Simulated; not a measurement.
# Sr3Si: results and run times by method

The system is a crystal of composition Sr3Si. A run at the r²SCAN level (4 atoms, 8×8×8 k mesh) took 8.7 s, on 2 threads of an Arm Neoverse V2. Every run below took under ten seconds.

Cell: 4 atoms, space group Pm-3m, edges of 5.194 Å, angles of 90°, 35.03 Å³ per atom. Single points with forces, stress and populations, run with an electronic-structure code. Settings: an 8×8×8 k mesh; no spin polarisation. Hardware for each run: 2 threads of an Arm Neoverse V2.

| Method | Basis | Gap (eV) | Pressure (GPa) | Wall time | Notes |
| --- | --- | --- | --- | --- | --- |
| LDA | PAW, 420 eV | none | −2.4 | 2.8 s |  |
| PBEsol | PAW, 420 eV | none | −1.2 | 2.8 s |  |
| r²SCAN | PAW, 500 eV | none | −0.3 | 8.7 s | also fields on a grid |

No ratio to LDA is drawn for r²SCAN, since the runs differ in settings.

The r²SCAN run was launched with `dft run input.yaml --threads 2 --pin off --max-ram 2662MiB --backend cpu --events-out ev --progress --plain --runs-dir out`.

Each time is the wall time of a single run on a shared host, where other jobs can slow it. The times of the program are those of a development build of December 2026. The results hold for the settings shown, and need not be converged.
